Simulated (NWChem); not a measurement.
# What HF and CCSD cost for CH3AlClFSe

CH3AlClFSe (SMILES C[Se][Al]([F])[Cl]) has 8 atoms, and is taken here as neutral and with spin multiplicity 1. A run at the CCSD/3-21G level (72 basis functions) took 50 s in NWChem, on 1 thread of an Intel Xeon Platinum 8559C (Emerald Rapids). Every run below took under five minutes.

Neighbour distances include: Al–Se 2.28 Å, C–Se 1.97 Å, Al–Cl 2.08 Å, Al–F 1.64 Å. Single points, computed with NWChem 7.3.0.

| Method | Basis | Energy (hartree) | Correlation energy (hartree) | HOMO–LUMO gap (eV) | Dipole (D) | Wall time | Hardware | Notes |
| --- | --- | --- | --- | --- | --- | --- | --- | --- |
| HF | def2-SVP (111 functions) | −3239.88416 | – | 11.94 | 2.33 | 95 s | 1 thread, Intel Xeon Platinum 8175M (Skylake) | also forces |
| B3LYP | 6-31G* (109 functions) | −3243.86977 | – | 5.74 | 2.27 | 54 s | 1 thread, Intel Xeon Platinum 8559C (Emerald Rapids) | Cartesian functions; also forces |
| PBE0 | def2-SVP (111 functions) | −3242.81115 | – | 6.38 | 2.26 | 87 s | 1 thread, Intel Xeon Platinum 8175M (Skylake) | also forces |
| CCSD | 3-21G (72 functions) | −3225.21886 | −0.36025 | – | – | 50 s | 1 thread, Intel Xeon Platinum 8559C (Emerald Rapids) | 21 frozen orbitals |

No ratio to HF/def2-SVP is drawn for B3LYP/6-31G*, PBE0/def2-SVP or CCSD/3-21G, since the runs differ in hardware or settings.

The CCSD/3-21G run was launched with `nwchem struct.nw > struct.out`.

Each time is the wall time of a single run on a shared host, where other jobs can slow it. Results belong to these settings; their convergence is not shown here.
